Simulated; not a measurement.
# How long does HSE06 take for Hf30SnO64?

The system is a supercell of composition Hf30SnO64 with a charge of −4 per cell. A run at the HSE06 level (95 atoms, 1×1×1 k mesh) needed 47 s, on one NVIDIA H100 GPU and 4 threads of an AMD EPYC 7R13 (Zen 3). Every run below took under a minute.

Cell: 95 atoms, edges of 10.323, 10.425 and 10.705 Å, angles of 90°, 99.7° and 90°, 11.96 Å³ per atom. Single points with forces, run with an electronic-structure code. Settings: no spin polarisation. Each run used one NVIDIA H100 GPU and 4 threads of an AMD EPYC 7R13 (Zen 3).
- PBE (plane waves to 420 eV with PAW (an earlier set); 1×1×1 shifted mesh): 7.7 s; gap 3.47 eV, largest force 0.032 eV/Å
- r²SCAN (plane waves to 500 eV with PAW (an earlier set); 1×1×1 mesh): 8.1 s; gap 3.98 eV, largest force 0.412 eV/Å
- HSE06 (plane waves to 420 eV with PAW (an earlier set); 1×1×1 mesh): 47 s; gap 5.03 eV, largest force 0.613 eV/Å

No ratio to PBE is drawn for r²SCAN or HSE06, since the runs differ in settings.

Times are wall-clock times, each measured once on a host shared with other jobs, which makes it rough. Other jobs may have used the GPU too. The program was a development build of December 2026, and later builds may differ in speed. Gaps lie between the cell's highest filled and lowest empty level on the k mesh. The results hold for the settings shown, and need not be converged.
